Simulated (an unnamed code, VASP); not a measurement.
# Mo8: results and run times by method

The system is a slab of composition Mo8. A run at the r²SCAN+rVV10 level (8 atoms, 10×10×1 k mesh) took 66 min in VASP, with 1 MPI rank on an AMD EPYC (Zen 5).

Starting cell: 8 atoms, edges of 3.097, 4.380 and 28.920 Å, angles of 90°. Relaxation of the atoms, computed with the unnamed code. Further output: fields on a grid. Settings: plane waves to 420 eV with PAW (an earlier set); a 12×8×1 k mesh; no spin polarisation; PBE. Result: no gap.

Another structure of this composition: 8 atoms, edges of 4.193, 4.193 and 27.858 Å, angles of 90°. Single point with forces and stress, computed with VASP 6.6.1. Settings: plane waves to 440 eV with PAW (Mo_sv); a 10×10×1 k mesh; no spin polarisation. r²SCAN+rVV10 took 66 min with 1 MPI rank on an AMD EPYC (Zen 5). Result: no gap, largest force 0.351 eV/Å.

The time of r²SCAN+rVV10 includes a first step with PBE, which took 14 min.

Each step of the r²SCAN+rVV10 run was launched with `mpirun -np 1 vasp_std > vasp.out`.

Times are wall-clock times, each measured once on a host shared with other jobs, which makes it rough. Results belong to these settings; their convergence is not shown here.
